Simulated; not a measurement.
# How long does HSE06 take for In32P31F?

The system is a supercell of composition In32P31F with a charge of −1 per cell. A run at the HSE06 level (64 atoms, 1×1×1 k mesh) finished in 2.5 min, on one NVIDIA H100 GPU and 2 threads of an AMD EPYC 7R13 (Zen 3).

Cell: 64 atoms, edges of 11.756 Å, angles of 90°, 25.39 Å³ per atom. Single points with forces, populations and analysis of states, computed with an electronic-structure code. Settings: spin-polarised.

| Method | Basis | k mesh | Gap (eV) | Largest force (eV/Å) | Net moment (μB) | Wall time | Hardware | Notes |
| --- | --- | --- | --- | --- | --- | --- | --- | --- |
| PBE | PAW, 420 eV | 1×1×1 shifted | 0.14 | 0.102 | 1.00 | 7.9 s | 1 × NVIDIA H100 + 2 threads, AMD EPYC 7R13 (Zen 3) | symmetry off |
| PBEsol | PAW, 420 eV | 1×1×1 | none | 0.660 | 0.24 | 7.8 s | 1 × NVIDIA H100 + 2 threads, AMD EPYC 7R13 (Zen 3) |  |
| r²SCAN | PAW, 500 eV | 1×1×1 shifted | 0.28 | 0.129 | 1.00 | 27 s | 1 × NVIDIA H100 + 4 threads, AMD EPYC 7R13 (Zen 3) | symmetry off |
| HSE06 | PAW, 420 eV | 1×1×1 | 0.20 | 0.748 | 1.00 | 2.5 min | 1 × NVIDIA H100 + 2 threads, AMD EPYC 7R13 (Zen 3) |  |

No ratio to PBE is drawn for r²SCAN or HSE06, since the runs differ in hardware or settings. HSE06 gives a gap of 0.20 eV where PBEsol gives none. At one k point in this cell, the results of HSE06 may be off.

The HSE06 run was launched with `dft run in.yaml --threads 2 --pin off --max-ram 20900MiB --runs-dir r --events-out ev --progress --plain --backend cuda --devices 0, --max-vram 18GiB`.

Each time is the wall time of a single run on a shared host, where other jobs can slow it. Other jobs may have used the GPU too. The program was a development build of December 2026, and later builds may differ in speed. With spin, its times can include a search for a lower state. Gaps lie between the cell's highest filled and lowest empty level on the k mesh. The 1×1×1 mesh is coarse, and a denser one would cost more. Results belong to these settings; their convergence is not shown here.
